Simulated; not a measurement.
# How long does CCSD(T) take for C2H4SZn?

C2H4SZn (SMILES [CH3][Zn][CH]=S) has 8 atoms, and is taken here as neutral and with spin multiplicity 1. A run at the CCSD(T)/def2-TZVPP level (224 basis functions) needed 25 s, on 4 threads of an Intel Xeon 6975P-C (Granite Rapids).

Neighbour distances: Zn–C 1.93 to 1.95 Å, C–S 1.62 Å, C–H 1.09 Å. Single points, run with an electronic-structure code. Each run used 4 threads of an Intel Xeon 6975P-C (Granite Rapids).

| Method | Basis | Energy (hartree) | Correlation energy (hartree) | HOMO–LUMO gap (eV) | Dipole (D) | Wall time | Notes |
| --- | --- | --- | --- | --- | --- | --- | --- |
| LDA | def2-TZVPP (224 functions) | −2251.20277 | – | 1.31 | – | 0.75 s |  |
| revPBE-D4 | def2-TZVPP (224 functions) | −2256.01375 | – | 1.42 | – | 1.1 s |  |
| B97M-V | def2-TZVPP (224 functions) | −2255.75074 | – | 1.81 | – | 3.2 s |  |
| r²SCAN-D4 | def2-TZVPP (224 functions) | −2256.11831 | – | 1.67 | 1.99 | 1.9 s | also forces |
| HSE06-D4 | def2-TZVPP (224 functions) | −2255.71015 | – | 2.68 | – | 1.6 s |  |
| PBE0-D4 | def2-TZVPP (224 functions) | −2255.72413 | – | 3.46 | – | 1.5 s |  |
| r²SCAN0-D4 | def2-TZVPP (224 functions) | −2256.06389 | – | 3.63 | – | 2.2 s |  |
| B2PLYP | def2-TZVPP (224 functions) | −2255.72892 | – | – | – | 2.7 s | 16 frozen orbitals |
| MP2 | def2-QZVPP (404 functions) | −2254.53882 | −1.09350 | – | – | 10 s | 16 frozen orbitals |
| RPA@PBE | def2-TZVPP (224 functions) | −2254.81366 | −1.49649 | – | – | 2.4 s | 16 frozen orbitals |
| CCSD(T) | def2-TZVPP (224 functions) | −2254.43759 | −1.04856 | – | – | 25 s | 16 frozen orbitals |

At the same numerical settings on the same kind of machine, B2PLYP/def2-TZVPP took about 2.5 times as long as revPBE-D4/def2-TZVPP, RPA@PBE/def2-TZVPP about 2.1 times and CCSD(T)/def2-TZVPP about 23 times. No ratio to revPBE-D4/def2-TZVPP is drawn for r²SCAN-D4/def2-TZVPP or MP2/def2-QZVPP, since the runs differ in settings.

The CCSD(T)/def2-TZVPP run was launched with `dft run in.yaml --threads 4 --pin off --events-out ev --progress --plain --max-ram 10444MiB`.

Times are wall-clock times, each measured once on a host shared with other jobs, which makes it rough. The times of the program are those of a development build of December 2026. Unless noted, its times include a search for a lower state from other starts. The results hold for the settings shown, and need not be converged.
